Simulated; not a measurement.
# The cost of calculations on CCuNP

CCuNP (SMILES [P-]=[N+]=[C+][Cu]) has 4 atoms, and is taken here with a charge of +1 and with spin multiplicity 1. A run at the r²SCAN-D4/def2-SVP level (77 basis functions) finished in 29 s, on 1 thread of an Arm Neoverse V1. Every run below took under a minute.

Neighbour distances: Cu–C 1.89 Å, P–N 1.57 Å, C–N 1.19 Å. Single points, computed with an electronic-structure code. Each one ran with 1 thread of an Arm Neoverse V1.

| Method | Basis | Energy (hartree) | Wall time | Notes |
| --- | --- | --- | --- | --- |
| r²SCAN-D4 | def2-SVP (77 functions) | −2073.85754 | 29 s | no search from other starts |
| HF | STO-3G (37 functions) | −2048.10276 | 10 s |  |

No cost ratio is given, since the runs differ in settings.

The r²SCAN-D4/def2-SVP run was launched with `dft run input.yaml --threads 1 --pin off --max-ram 2610MiB --events-out events.jsonl --progress --plain --runs-dir runs`.

Times are wall-clock times, each measured once on a host shared with other jobs, which makes it rough. The times of the program are those of a development build of December 2026. Unless noted, its times include a search for a lower state from other starts. Results belong to these settings; their convergence is not shown here.
